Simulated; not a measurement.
# How long does r²SCAN take for LuI3?

The system is a crystal of composition LuI3. A relaxation of cell and atoms at the r²SCAN+rVV10 level (8 atoms, 4×4×4 k mesh) finished in 2.2 min, on 2 threads of an AMD EPYC 7R13 (Zen 3). Every run below took under five minutes.

Starting cell: 8 atoms, space group R-3c, edges of 7.866 Å, angles of 55.2°, 38.26 Å³ per atom. Relaxation of cell and atoms, computed with an electronic-structure code. Further output: fields on a grid. Settings: plane waves to 500 eV with PAW; a 4×4×4 k mesh; no spin polarisation. r²SCAN+rVV10 took 2.2 min on 2 threads of an AMD EPYC 7R13 (Zen 3). Result: relaxed volume 38.88 Å³/atom, gap 2.89 eV.

Starting cell: 16 atoms, space group P1, edges of 15.762, 7.896 and 7.857 Å, angles of 55.8°, 55.2° and 55.8°, 38.83 Å³ per atom. Relaxation of cell and atoms, run with an electronic-structure code. Further output: fields on a grid. Settings: plane waves to 420 eV with PAW; a 2×4×4 k mesh; no spin polarisation. PBEsol took 44 s on one NVIDIA H100 GPU and 2 threads of an AMD EPYC 7R13 (Zen 3). Result: relaxed volume 38.28 Å³/atom, gap 2.40 eV.

The r²SCAN+rVV10 run was launched with `dft run input.yaml --threads 2 --pin off --max-ram 29491MiB --backend cpu --events-out ev --progress --plain --runs-dir out`.

Times are wall-clock times, each measured once on a shared host, where other jobs can slow it. Other jobs may have used the GPU too. The times of the program are those of a development build of December 2026. Gaps are read on the k mesh, which can miss the band edges. Results belong to these settings; their convergence is not shown here.
